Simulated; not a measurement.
How long does CCSDT(Q) take for GeSiH6?

GeSiH6 has 8 atoms, and is taken here as neutral and with spin multiplicity 1. A run at the CCSDT(Q)/cc-pVDZ level (75 basis functions) took 57 s, on 1 thread of an AMD EPYC 7R43 (Zen 3). Every run below took under a minute.

Neighbour distances: Ge–H 1.53 to 1.86 Å, Si–H 1.50 to 1.53 Å. The geometry need not be a minimum. Single points, run with an electronic-structure code. Hardware for each run: 1 thread of an AMD EPYC 7R43 (Zen 3).

Method          Basis                   Energy (hartree)  Correlation energy (hartree)  Wall time  Notes
PBE             cc-pVDZ (75 functions)  −2369.45710       –                             7.5 s      unrestricted
B97M-V          cc-pVDZ (75 functions)  −2369.47581       –                             19 s       unrestricted
r²SCAN          cc-pVDZ (75 functions)  −2369.89134       –                             26 s       unrestricted
HF              cc-pVDZ (75 functions)  −2367.62174       –                             5.5 s      unrestricted
B3LYP           cc-pVDZ (75 functions)  −2370.01146       –                             13 s       unrestricted
PBE0            cc-pVDZ (75 functions)  −2369.54213       –                             9.5 s      unrestricted
ωB97M-V         cc-pVDZ (75 functions)  −2369.76033       –                             39 s       unrestricted
B2PLYP          cc-pVDZ (75 functions)  −2369.36811       –                             12 s       19 frozen orbitals; unrestricted
MP2             STO-3G (33 functions)   −2340.75995       −0.09354                      0.30 s     14 frozen orbitals
RPA@PBE         cc-pVDZ (75 functions)  −2368.04132       −0.47141                      9.0 s      19 frozen orbitals; unrestricted
SC-NEVPT2(8,8)  cc-pVDZ (75 functions)  −2367.83898       –                             16 s       frozen core
CCSD            cc-pVDZ (75 functions)  −2367.88216       −0.26042                      18 s       19 frozen orbitals; unrestricted
CCSD(T)         cc-pVDZ (75 functions)  −2367.89011       −0.26837                      18 s       19 frozen orbitals; unrestricted
CCSDT(Q)        cc-pVDZ (75 functions)  −2367.89532       −0.28795                      57 s       19 frozen orbitals

At the same numerical settings on the same kind of machine, CCSDT(Q)/cc-pVDZ took about 3.5 times as long as SC-NEVPT2(8,8)/cc-pVDZ. No ratio to SC-NEVPT2(8,8)/cc-pVDZ is drawn for CCSD/cc-pVDZ or CCSD(T)/cc-pVDZ, since the runs differ in settings. ⟨S²⟩ of the unrestricted determinant reaches 0.75, against 0.00 for a pure spin state. The T1 diagnostic reaches 0.063, so coupled cluster is less dependable here than usual.

The CCSDT(Q)/cc-pVDZ run was launched with:
    dft run in.yaml --threads 1 --pin off --events-out ev --progress --plain --max-ram 2393MiB

Times are wall-clock times, each measured once on a shared host, where other jobs can slow it. The program was a development build of December 2026, and later builds may differ in speed. Unless noted, its times include a search for a lower state from other starts. The results hold for the settings shown, and need not be converged.
